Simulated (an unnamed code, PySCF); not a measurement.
# C3H6ClFSi: results and run times by method

C3H6ClFSi (SMILES C=C[Si](C)(F)Cl) has 12 atoms, and is taken here as neutral and with spin multiplicity 1. A run at the CCSD(T)/def2-TZVPP level (292 basis functions) took 7.5 s in the unnamed code, on one NVIDIA H100 GPU and 2 threads of an AMD EPYC 7R13 (Zen 3).

Neighbour distances include: Si–Cl 2.05 Å, Si–F 1.60 Å, Si–C 1.84 to 1.85 Å, C–C 1.33 Å. Single points, computed with the unnamed code. Hardware for each run: one NVIDIA H100 GPU and 2 threads of an AMD EPYC 7R13 (Zen 3).

| Method | Basis | Energy (hartree) | Correlation energy (hartree) | HOMO–LUMO gap (eV) | Dipole (D) | Wall time | Notes |
| --- | --- | --- | --- | --- | --- | --- | --- |
| PBE-D4 | def2-TZVPP (292 functions) | −967.11388 | – | 5.33 | 2.46 | 3.6 s | also forces |
| r²SCAN-D4 | def2-TZVPP (292 functions) | −967.53834 | – | 5.79 | 2.54 | 3.9 s | also forces |
| B3LYP-D4 | def2-TZVPP (292 functions) | −967.76254 | – | 7.06 | 2.55 | 4.8 s | also forces |
| PBE0-D4 | def2-TZVPP (292 functions) | −967.19723 | – | 7.52 | – | 3.6 s |  |
| ωB97X-V | def2-TZVPP (292 functions) | −967.52321 | – | 12.13 | – | 5.5 s |  |
| B2PLYP | def2-TZVPP (292 functions) | −967.29340 | – | – | – | 3.9 s | 14 frozen orbitals |
| MP2 | def2-QZVPP (548 functions) | −966.38316 | −1.13683 | – | – | 4.8 s | 14 frozen orbitals |
| CCSD(T) | def2-TZVPP (292 functions) | −966.36163 | −1.14733 | – | – | 7.5 s | 14 frozen orbitals |

No ratio to PBE-D4/def2-TZVPP is drawn for the higher levels, because of different settings or a GPU on a shared host.

Another geometry was used too. Neighbour distances include: Si–Cl 2.07 Å, Si–F 1.62 Å, Si–C 1.85 Å, C–C 1.34 Å. NMR calculations, computed with PySCF 2.14.0 (with in-house routines). Settings: pcSseg-1 (146 functions); density fitting. Hardware for each run: 1 thread of an Arm Neoverse V2.

| Method | Mean C shielding (ppm) | Mean H shielding (ppm) | HOMO–LUMO gap (eV) |
| --- | --- | --- | --- |
| PBE | 83.1 | 27.79 | 5.22 |
| B3LYP | 81.4 | 28.02 | 6.91 |

The CCSD(T)/def2-TZVPP run was launched with `dft run in.yaml --threads 2 --pin off --events-out ev --progress --plain --max-ram 22528MiB --backend cuda --devices 0, --max-vram 18GiB`.

Each time is the wall time of a single run on a shared host, where other jobs can slow it. Other jobs may have used the GPU too. The times of the unnamed code are those of a development build of December 2026. Unless noted, its times include a search for a lower state from other starts. The results hold for the settings shown, and need not be converged.
